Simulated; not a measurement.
# C4H16Sn4 at 3 levels of theory: results, times and hardware

C4H16Sn4 has 24 atoms, and is taken here as neutral and with spin multiplicity 3, which need not be its ground state. A run at the PBE0-D4/def2-SVP level (240 basis functions) needed 18 s, on 4 threads of an Intel Xeon 6975P-C (Granite Rapids).

Neighbour distances: Sn–C 2.17 to 2.18 Å, Sn–H 1.74 Å, C–H 1.11 Å. Single points, computed with an electronic-structure code. Settings: def2-SVP (240 functions); unrestricted; no search from other starts; core potential. Hardware for each run: 4 threads of an Intel Xeon 6975P-C (Granite Rapids).

| Method | Energy (hartree) | Wall time | Notes |
| --- | --- | --- | --- |
| PBE-D4 | −1018.58054 | 17 s | started from an earlier run |
| r²SCAN-D4 | −1019.03051 | 13 s | started from an earlier run |
| PBE0-D4 | −1018.65160 | 18 s |  |

No ratio to PBE-D4 is drawn for r²SCAN-D4 or PBE0-D4, because of different settings or a start from an earlier run.

The PBE0-D4 run was launched with `dft run in.yaml --threads 4 --pin off --events-out ev --progress --plain --max-ram 6963MiB`.

Times are wall-clock times, each measured once on a shared host, where other jobs can slow it. The program was a development build of December 2026, and later builds may differ in speed. The results hold for the settings shown, and need not be converged.
